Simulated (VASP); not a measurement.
# The cost of calculations on Si

The system is a periodic cell of composition Si. A run at the r²SCAN level (64 atoms, 1×1×1 k mesh) took 13 min in VASP, with 1 MPI rank on an AMD EPYC (Zen 5).

Cell: 64 atoms, space group P1, edges of 10.605, 10.605 and 10.866 Å, angles of 90°, 19.09 Å³ per atom. Single points with forces and stress, run with VASP 6.6.1. Settings: a 1×1×1 k mesh; no spin polarisation. Each run used 1 MPI rank on an AMD EPYC (Zen 5).

| Method | Basis | Pressure (GPa) | Largest force (eV/Å) | Wall time |
| --- | --- | --- | --- | --- |
| PBE | PAW (Si), 500 eV | 8.6 | 2.211 | 2.9 min |
| r²SCAN | PAW (Si), 550 eV | 7.3 | 2.294 | 13 min |

No cost ratio is given, since the runs differ in settings. The forces show that the atoms are well away from equilibrium. The time of r²SCAN includes a first step with PBE, which took 3.9 min.

Each step of the r²SCAN run was launched with `mpirun -np 1 vasp_gam > vasp.out`.

Times are wall-clock times, each measured once on a host shared with other jobs, which makes it rough. The results hold for the settings shown, and need not be converged.
